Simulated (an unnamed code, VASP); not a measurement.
BaScH5: results and run times by method

The system is a crystal of composition BaScH5. A relaxation of cell and atoms at the r²SCAN+rVV10 level (7 atoms, 6×6×6 k mesh) needed 51 s in the unnamed code, on 4 threads of an Arm Neoverse V2.

Starting cell: 7 atoms, space group Immm, edges of 6.146 Å, angles of 139.2°, 107° and 87.2°, 19.94 Å³ per atom. Relaxation of cell and atoms, computed with the unnamed code. Further output: fields on a grid. Settings: plane waves to 500 eV with PAW; a 6×6×6 k mesh; no spin polarisation. r²SCAN+rVV10 took 51 s on 4 threads of an Arm Neoverse V2. Result: relaxed volume 20.57 Å³/atom, gap 0.34 eV.

The cell is the same as at the start above. Single point with forces and stress, computed with VASP 6.6.1. Settings: plane waves to 500 eV with PAW (Ba_sv, H, Sc_sv); a 6×6×6 k mesh; no spin polarisation; PBEsol. Result: no gap, pressure 0.2 GPa, largest force 0.007 eV/Å.

The r²SCAN+rVV10 run was launched with:
    dft run input.yaml --threads 4 --pin off --max-ram 4608MiB --backend cpu --events-out ev --progress --plain --runs-dir out

Each time is the wall time of a single run on a shared host, where other jobs can slow it. The unnamed code was a development build of December 2026, and later builds may differ in speed. Gaps are read on the k mesh, which can miss the band edges. The results hold for the settings shown, and need not be converged.
